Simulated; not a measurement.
CH3F2OSi: results and run times by method

CH3F2OSi (SMILES FCO[SiH+]F) has 8 atoms, and is taken here with a charge of +1 and with spin multiplicity 1. A run at the r²SCAN-D4/def2-SVP level (89 basis functions) needed 2.0 s, on 1 thread of an Intel Xeon 6975P-C (Granite Rapids).

Neighbour distances include: Si–F 1.56 Å, Si–O 1.56 Å, C–F 1.34 Å, C–O 1.41 Å. Single points, computed with an electronic-structure code. Each one ran with 1 thread of an Intel Xeon 6975P-C (Granite Rapids).

Method     Basis                    Energy (hartree)  HOMO–LUMO gap (eV)  Wall time  Notes
r²SCAN-D4  def2-SVP (89 functions)  −603.55614        4.77                2.0 s      no search from other starts
HF         STO-3G (32 functions)    −594.48770        –                   0.26 s

No cost ratio is given, since the runs differ in settings.

The r²SCAN-D4/def2-SVP run was launched with:
    dft run input.yaml --threads 1 --pin off --max-ram 2610MiB --events-out events.jsonl --progress --plain --runs-dir runs

Times are wall-clock times, each measured once on a shared host, where other jobs can slow it. The times of the program are those of a development build of December 2026. Unless noted, its times include a search for a lower state from other starts. The results hold for the settings shown, and need not be converged.
